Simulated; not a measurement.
# N2H4O2: results and run times by method

N2H4O2 has 8 atoms, and is taken here as neutral and with spin multiplicity 1. A run at the r²SCAN-D4/def2-SVP level (76 basis functions) finished in 1.4 s, on 1 thread of an Arm Neoverse V2. Every run below took under ten seconds.

Neighbour distances: N–O 1.41 Å, N–N 1.27 Å, O–H 0.96 Å, N–H 1.02 to 1.03 Å. No bond of normal length joins N2H3O and HO, which come within 1.81 Å. Single points, computed with an electronic-structure code. Each run used 1 thread of an Arm Neoverse V2.

| Method | Basis | Energy (hartree) | Wall time | Notes |
| --- | --- | --- | --- | --- |
| r²SCAN-D4 | def2-SVP (76 functions) | −261.84203 | 1.4 s | no search from other starts |
| HF | STO-3G (24 functions) | −257.19632 | 0.10 s |  |

No ratio is drawn from the two times, since the runs differ in settings.

The r²SCAN-D4/def2-SVP run was launched with `dft run input.yaml --threads 1 --pin off --max-ram 2610MiB --events-out events.jsonl --progress --plain --runs-dir runs`.

Times are wall-clock times, each measured once on a host shared with other jobs, which makes it rough. The program was a development build of December 2026, and later builds may differ in speed. Unless noted, its times include a search for a lower state from other starts. Results belong to these settings; their convergence is not shown here.
